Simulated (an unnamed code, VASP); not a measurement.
# Ga4P3N: results and run times by method

The system is a crystal of composition Ga4P3N. A run at the HSE06 level (8 atoms, 4×2×4 k mesh) needed 2.4 min in the unnamed code, on one NVIDIA H100 GPU and 2 threads of an AMD EPYC 7R13 (Zen 3).

Cell: 8 atoms, space group Pmm2, edges of 3.694, 7.431 and 5.164 Å, angles of 90°, 17.72 Å³ per atom. Single points with forces and stress, computed with the unnamed code. Settings: no spin polarisation.

| Method | Basis | k mesh | Gap (eV) | Pressure (GPa) | Largest force (eV/Å) | Wall time | Hardware | Notes |
| --- | --- | --- | --- | --- | --- | --- | --- | --- |
| PBE | PAW, 420 eV | 8×4×6 | none | 3.0 | 0.097 | 27 s | 2 threads, AMD EPYC 7R13 (Zen 3) | also bands on a path |
| r²SCAN | PAW, 500 eV | 6×4×4 | 0.26 | 0.0 | 0.001 | 33 s | 2 threads, Arm Neoverse V1 |  |
| HSE06 | PAW, 420 eV | 4×2×4 | 0.71 | 0.6 | 0.067 | 2.4 min | 1 × NVIDIA H100 + 2 threads, AMD EPYC 7R13 (Zen 3) | also bands on a path and fields on a grid |

No ratio to PBE is drawn for r²SCAN or HSE06, since the runs differ in hardware and settings.

The cell is the same as above. Single points with forces and stress, computed with VASP 6.6.1. Settings: plane waves to 520 eV with PAW (Ga_d, N, P); no spin polarisation.

| Method | k mesh | Gap (eV) | Pressure (GPa) | Largest force (eV/Å) | Hardware | Notes |
| --- | --- | --- | --- | --- | --- | --- |
| PBE | 8×4×6 | none | 3.0 | 0.094 | 1 MPI rank, Intel Xeon Platinum 8259CL (Cascade Lake) |  |
| r²SCAN | 6×4×4 | 0.26 | 0.1 | 0.072 | 1 MPI rank, AMD EPYC (Zen 5) | also fields on a grid |
| HSE06 | 4×2×4 | 0.71 | 0.5 | 0.035 | 4 MPI ranks, Intel Xeon Platinum 8488C (Sapphire Rapids) | PRECFOCK = Fast |

Starting cell: 8 atoms, space group Pmm2, edges of 3.731, 7.503 and 5.226 Å, angles of 90°, 18.28 Å³ per atom. Relaxation of cell and atoms, run with the unnamed code. Settings: plane waves to 500 eV with PAW; a 6×4×4 k mesh; no spin polarisation. r²SCAN took 89 s on 2 threads of an AMD EPYC 7R13 (Zen 3). Result: relaxed volume 17.72 Å³/atom, gap 0.26 eV.

The r²SCAN (unnamed code, relaxation) run was launched with `dft run input.yaml --threads 2 --pin off --max-ram 29491MiB --backend cpu --events-out ev --progress --plain --runs-dir out`.

Each time is the wall time of a single run on a shared host, where other jobs can slow it. Other jobs may have used the GPU too. The unnamed code was a development build of December 2026, and later builds may differ in speed. Gaps are read on the k mesh, which can miss the band edges. The results hold for the settings shown, and need not be converged.
